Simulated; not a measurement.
# Timings for C3H10OSi: LDA, RPA@HF and more

C3H10OSi (SMILES CC(C)[SiH2]O) has 15 atoms, and is taken here as neutral and with spin multiplicity 3, which need not be its ground state. A run at the RPA@HF/def2-SVPD level (187 basis functions) took 39 s, on 4 threads of an Arm Neoverse V2.

Neighbour distances include: Si–O 1.65 Å, Si–C 1.88 Å, C–C 1.53 Å, Si–H 1.49 Å. Single points, run with an electronic-structure code. Each one ran with 4 threads of an Arm Neoverse V2.
- LDA (aug-cc-pVDZ, 209 functions; unrestricted; also forces): 18 s; energy −482.03567 hartree, dipole 4.32 D
- RPA@HF (def2-SVPD, 187 functions; 9 frozen orbitals; restricted open-shell; scalar-relativistic): 39 s; energy −484.31275 hartree, correlation energy −0.88785 hartree
- BCCD(T) (6-31G, 69 functions; 9 frozen orbitals; unrestricted): 18 s; energy −483.36245 hartree, correlation energy −0.51268 hartree

No ratio to LDA/aug-cc-pVDZ is drawn for RPA@HF/def2-SVPD or BCCD(T)/6-31G, since the runs differ in settings. The T1 diagnostic reaches 0.068, so coupled cluster is less dependable here than usual.

The RPA@HF/def2-SVPD run was launched with `dft run in.yaml --threads 4 --pin off --events-out ev --progress --plain --max-ram 10444MiB`.

Times are wall-clock times, each measured once on a host shared with other jobs, which makes it rough. The program was a development build of December 2026, and later builds may differ in speed. Unless noted, its times include a search for a lower state from other starts. Results belong to these settings; their convergence is not shown here.
